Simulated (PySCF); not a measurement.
C7H9FSi: results and run times by method

C7H9FSi (SMILES Fc1cccc(C[SiH3])c1) has 18 atoms, and is taken here as neutral and with spin multiplicity 1. An NMR calculation at the PBE0/pcSseg-1 level (205 basis functions) needed 1.8 min in PySCF, on 1 thread of an Intel Xeon at 2.5 GHz. Every run below took under five minutes.

Neighbour distances include: Si–C 1.90 Å, C–F 1.33 Å, C–C 1.39 to 1.50 Å, Si–H 1.49 to 1.50 Å. NMR calculations, computed with PySCF 2.14.0 (with in-house routines). Settings: pcSseg-1 (205 functions); density fitting. Hardware for each run: 1 thread of an Intel Xeon at 2.5 GHz.

Method   Mean C shielding (ppm)  Mean H shielding (ppm)  HOMO–LUMO gap (eV)  Wall time  Notes
PBE0     64.3                    26.22                   6.48                1.8 min    continuum solvent, chloroform
ωB97X-D  63.7                    26.47                   9.94                2.1 min

No ratio is drawn from the two times, since the runs differ in settings.

Times are wall-clock times, each measured once on a host shared with other jobs, which makes it rough. The results hold for the settings shown, and need not be converged.
